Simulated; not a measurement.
# Li3Si: results and run times by method

Li3Si has 4 atoms, and is taken here as neutral and with spin multiplicity 2. A run at the CCSD(T)/def2-TZVPD level (94 basis functions) finished in 23 s, on 4 threads of an Intel Xeon at 2.5 GHz, building on an earlier run. Every run below took under a minute.

Neighbour distances: Li–Si 2.39 to 2.49 Å, Li–Li 3.14 Å. Single points, run with an electronic-structure code. Settings: unrestricted; started from an earlier run. Each run used 4 threads of an Intel Xeon at 2.5 GHz.

| Method | Basis | Energy (hartree) | Correlation energy (hartree) | Dipole (D) | Wall time | Notes |
| --- | --- | --- | --- | --- | --- | --- |
| BLYP-D4 | def2-TZVP (79 functions) | −312.00493 | – | – | 5.5 s | no search from other starts |
| PBE-D4 | def2-TZVP (79 functions) | −311.79723 | – | – | 5.5 s | no search from other starts |
| B97M-V | def2-TZVP (79 functions) | −312.00770 | – | – | 10 s | no search from other starts |
| r²SCAN-D4 | def2-TZVP (79 functions) | −311.96637 | – | – | 14 s | no search from other starts |
| LC-ωPBE | def2-TZVP (79 functions) | −311.85258 | – | – | 12 s | no search from other starts |
| PBE0-D4 | def2-TZVP (79 functions) | −311.83155 | – | 2.86 | 21 s | also forces |
| r²SCAN0-D4 | def2-TZVP (79 functions) | −311.95884 | – | – | 15 s | no search from other starts |
| PBE-QIDH | def2-TZVP (79 functions) | −311.74212 | – | – | 11 s | 5 frozen orbitals; no search from other starts |
| MP2 | def2-TZVP (79 functions) | −311.44778 | −0.20578 | – | 3.4 s | 5 frozen orbitals; no search from other starts |
| RPA@PBE | def2-TZVP (79 functions) | −311.67000 | −0.45695 | – | 6.0 s | 5 frozen orbitals; no search from other starts |
| CCSD(T) | def2-TZVPD (94 functions) | −311.50303 | −0.25979 | – | 23 s | 5 frozen orbitals; no search from other starts |

No ratio to PBE-D4/def2-TZVP is drawn for the higher levels, because of different settings or a start from an earlier run. ⟨S²⟩ of the unrestricted determinant reaches 1.55, against 0.75 for a pure spin state. The T1 diagnostic reaches 0.094, so coupled cluster is less dependable here than usual.

The CCSD(T)/def2-TZVPD run was launched with `dft run in.yaml --threads 4 --pin off --events-out ev --progress --plain --max-ram 3916MiB`.

Times are wall-clock times, each measured once on a host shared with other jobs, which makes it rough. The times of the program are those of a development build of December 2026. Unless noted, its times include a search for a lower state from other starts. Results belong to these settings; their convergence is not shown here.
